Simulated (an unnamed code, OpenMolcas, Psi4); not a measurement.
# How long does CCSD(T) take for C2H5B?

C2H5B (SMILES B[CH+][CH2]) has 8 atoms, and is taken here with a charge of +1 and with spin multiplicity 2. A run at the CCSD(T)/def2-TZVPP level (163 basis functions) needed 38 s in the unnamed code, on 4 threads of an Arm Neoverse V1, building on an earlier run.

Neighbour distances: C–C 1.34 Å, B–C 1.51 Å, C–H 1.08 to 1.10 Å, B–H 1.17 to 1.18 Å. Single points, run with Psi4 1.11. Settings: unrestricted.

| Method | Basis | Energy (hartree) | Correlation energy (hartree) | Hardware | Notes |
| --- | --- | --- | --- | --- | --- |
| BOP | cc-pCVDZ (79 functions) | −103.66843 | – | 1 thread, AMD EPYC 9R45 (Zen 5) | ZORA; density fitting |
| HF | def2-SVP (67 functions) | −102.88559 | – | 1 thread, Intel Xeon Platinum 8488C (Sapphire Rapids) | also forces |
| B3LYP | 6-31G* (52 functions) | −103.66402 | – | 1 thread, Intel Xeon Platinum 8488C (Sapphire Rapids) | also forces |
| TPSSh | pcseg-2 (160 functions) | −103.70863 | – | 1 thread, AMD EPYC 7R43 (Zen 3) | density fitting; also forces |
| MP2 | 3-21G (37 functions) | −102.57303 | −0.19108 | 1 thread, AMD EPYC 9R45 (Zen 5) | 3 frozen orbitals |
| CCSD | def2-SVPD (100 functions) | −103.24791 | −0.35953 | 1 thread, AMD EPYC 9R45 (Zen 5) | 3 frozen orbitals |

No ratio to BOP/cc-pCVDZ is drawn for the higher levels, since the runs differ in hardware or settings.

Another geometry was used too. Neighbour distances: C–C 1.34 Å, B–C 1.53 Å, C–H 1.09 Å, B–H 1.20 Å. Single points, run with OpenMolcas 26.06. Settings: 6-311+G** (96 functions); unrestricted. Each run used 1 thread of an Arm Neoverse V1.

| Method | Energy (hartree) |
| --- | --- |
| PBE | −103.48321 |
| r²SCAN | −103.57210 |
| HF | −102.97695 |
| PBE0 | −103.50508 |

Another geometry was used too. Neighbour distances: C–C 1.34 Å, B–C 1.54 Å, C–H 1.09 Å, B–H 1.20 Å. Single points, computed with the unnamed code. Settings: unrestricted. Each run used 4 threads of an Arm Neoverse V1.

| Method | Basis | Energy (hartree) | Correlation energy (hartree) | Wall time | Notes |
| --- | --- | --- | --- | --- | --- |
| PBE-D4 | def2-TZVP (123 functions) | −103.49719 | – | 1.4 s | no search from other starts; started from an earlier run |
| r²SCAN-D4 | def2-TZVP (123 functions) | −103.58479 | – | 3.1 s | no search from other starts; started from an earlier run |
| PBE0-D4 | def2-TZVP (123 functions) | −103.51904 | – | 3.7 s |  |
| CCSD(T) | def2-TZVPP (163 functions) | −103.40673 | −0.41479 | 38 s | 3 frozen orbitals; no search from other starts; started from an earlier run |

No ratio to PBE-D4/def2-TZVP is drawn for r²SCAN-D4/def2-TZVP, PBE0-D4/def2-TZVP or CCSD(T)/def2-TZVPP, because of different settings or a start from an earlier run.

The CCSD(T)/def2-TZVPP run was launched with `dft run in.yaml --threads 4 --pin off --events-out ev --progress --plain --max-ram 3916MiB`.

Each time is the wall time of a single run on a shared host, where other jobs can slow it. The unnamed code was a development build of December 2026, and later builds may differ in speed. Unless noted, its times include a search for a lower state from other starts. The results hold for the settings shown, and need not be converged.
